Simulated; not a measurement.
# What PBE and CCSDT(Q) cost for ZrSiH2

ZrSiH2 has 4 atoms, and is taken here with a charge of +1 and with spin multiplicity 2. A run at the CCSDT(Q)/def2-TZVPP level (126 basis functions) needed 1.7 min, on one NVIDIA H100 GPU and 2 threads of an AMD EPYC 7R13 (Zen 3).

Neighbour distances: Zr–Si 2.31 Å, Zr–H 1.94 Å, Si–H 1.49 to 1.63 Å. Single points, run with an electronic-structure code. Settings: def2-TZVPP (126 functions); core potential.

| Method | Energy (hartree) | Correlation energy (hartree) | Wall time | Hardware | Notes |
| --- | --- | --- | --- | --- | --- |
| PBE | −337.24070 | – | 7.0 s | 1 × NVIDIA H100 + 2 threads, AMD EPYC 7R13 (Zen 3) | unrestricted |
| r²SCAN | −337.37153 | – | 18 s | 1 × NVIDIA H100 + 2 threads, AMD EPYC 7R13 (Zen 3) | unrestricted; also forces |
| HF | −336.31124 | – | 34 s | 1 thread, AMD EPYC 7R13 (Zen 3) | unrestricted |
| B3LYP | −337.41366 | – | 6.5 s | 1 × NVIDIA H100 + 2 threads, AMD EPYC 7R13 (Zen 3) | unrestricted |
| CAM-B3LYP | −337.32810 | – | 4.6 s | 1 × NVIDIA H100 + 2 threads, AMD EPYC 7R13 (Zen 3) | unrestricted |
| PBE0 | −337.24379 | – | 8.5 s | 1 × NVIDIA H100 + 2 threads, AMD EPYC 7R13 (Zen 3) | unrestricted; also forces |
| B2PLYP | −337.09441 | – | 16 s | 1 × NVIDIA H100 + 2 threads, AMD EPYC 7R13 (Zen 3) | 9 frozen orbitals; unrestricted |
| RPA@PBE | −336.65496 | −0.39289 | 13 s | 1 × NVIDIA H100 + 2 threads, AMD EPYC 7R13 (Zen 3) | 9 frozen orbitals; unrestricted |
| CCSDT(Q) | −336.53117 | −0.23788 | 1.7 min | 1 × NVIDIA H100 + 2 threads, AMD EPYC 7R13 (Zen 3) | 9 frozen orbitals; restricted open-shell |

No ratio to PBE is drawn for the higher levels, because of different settings or searches for a lower state. ⟨S²⟩ of the unrestricted determinant reaches 1.41, against 0.75 for a pure spin state. The T1 diagnostic reaches 0.050, so coupled cluster is less dependable here than usual.

Another geometry was used too. Neighbour distances: Zr–Si 2.32 Å, Zr–H 2.01 Å, Si–H 1.50 to 1.66 Å. The geometry need not be a minimum. Single points, run with an electronic-structure code. Settings: def2-SVP (59 functions); core potential. Hardware for each run: 1 thread of an Arm Neoverse V1.

| Method | Energy (hartree) | Correlation energy (hartree) | Wall time | Notes |
| --- | --- | --- | --- | --- |
| PBE | −337.12397 | – | 12 s | unrestricted |
| MP2 | −336.33784 | −0.16006 | 3.6 s | 9 frozen orbitals; restricted open-shell; also forces |
| CCSD | −336.49778 | −0.31391 | 71 s | 5 frozen orbitals; unrestricted |

No ratio to PBE is drawn for MP2 or CCSD, because of different settings or searches for a lower state. Some correlated runs don't start from the lowest Hartree–Fock determinant. ⟨S²⟩ of the unrestricted determinant reaches 1.27, against 0.75 for a pure spin state. The T1 diagnostic reaches 0.083, so coupled cluster is less dependable here than usual.

The CCSDT(Q)/def2-TZVPP run was launched with `dft run in.yaml --threads 2 --pin off --events-out ev --progress --plain --max-ram 16896MiB --backend cuda --devices 0, --max-vram 18GiB`.

Each time is the wall time of a single run on a shared host, where other jobs can slow it. Other jobs may have used the GPU too. The program was a development build of December 2026, and later builds may differ in speed. Unless noted, its times include a search for a lower state from other starts. The results hold for the settings shown, and need not be converged.
